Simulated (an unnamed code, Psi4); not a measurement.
# What PBE and CCSD(T) cost for CBrF3

CBrF3 (SMILES FC(F)(F)Br) has 5 atoms, and is taken here as neutral and with spin multiplicity 3, which need not be its ground state. A run at the CCSD(T)/def2-SVP level (88 basis functions) finished in 4.2 min in the unnamed code, on 1 thread of an Arm Neoverse V2.

Neighbour distances: C–Br 1.93 Å, C–F 1.32 Å. Single points, computed with Psi4 1.11. Settings: def2-SVP (88 functions); unrestricted.

| Method | Energy (hartree) | Correlation energy (hartree) | Dipole (D) | Notes |
| --- | --- | --- | --- | --- |
| PBE | −2910.28768 | – | 1.11 |  |
| TPSS | −2910.92840 | – | 1.19 | also forces |
| HF | −2907.80258 | – | 2.10 |  |
| CAM-B3LYP | −2911.03232 | – | 1.74 |  |
| ωB97M-V | −2910.76371 | – | 1.75 |  |
| ωB97X-V | −2910.64276 | – | 1.70 |  |
| B2PLYP | −2910.33085 | – | – | 13 frozen orbitals; density fitting for correlation |
| MP2 | −2908.68159 | −0.87901 | – | 13 frozen orbitals |
| MP3 | −2908.68461 | −0.88203 | – | 13 frozen orbitals |
| CCSD | −2908.69771 | −0.89513 | – | 13 frozen orbitals |

No ratio to PBE is drawn for the higher levels, since the runs differ in hardware or settings. MP2 gives 98 % of the correlation energy of CCSD.

The geometry is the same as above. Single points, run with the unnamed code. Settings: def2-SVP (88 functions); unrestricted. Each one ran with 1 thread of an Arm Neoverse V2.

| Method | Energy (hartree) | Correlation energy (hartree) | Wall time | Notes |
| --- | --- | --- | --- | --- |
| PBE | −2910.28768 | – | 54 s |  |
| HF | −2907.80258 | – | 48 s |  |
| PBE0 | −2910.37362 | – | 2.1 min |  |
| MP2 | −2908.68159 | −0.87901 | 85 s | 13 frozen orbitals |
| RPA@PBE | −2909.03668 | −1.29976 | 85 s | 13 frozen orbitals |
| CCSD(T) | −2908.71474 | −0.91216 | 4.2 min | 13 frozen orbitals |

No ratio to PBE is drawn for the higher levels, because of different settings or searches for a lower state. MP2 gives 96 % of the correlation energy of CCSD(T).

The CCSD(T) run was launched with `dft run molecule.yaml --threads 1 --pin off --max-ram 3480MiB --events-out events.jsonl --progress --plain --runs-dir runs`.

Each time is the wall time of a single run on a shared host, where other jobs can slow it. The times of the unnamed code are those of a development build of December 2026. Unless noted, its times include a search for a lower state from other starts. Results belong to these settings; their convergence is not shown here.
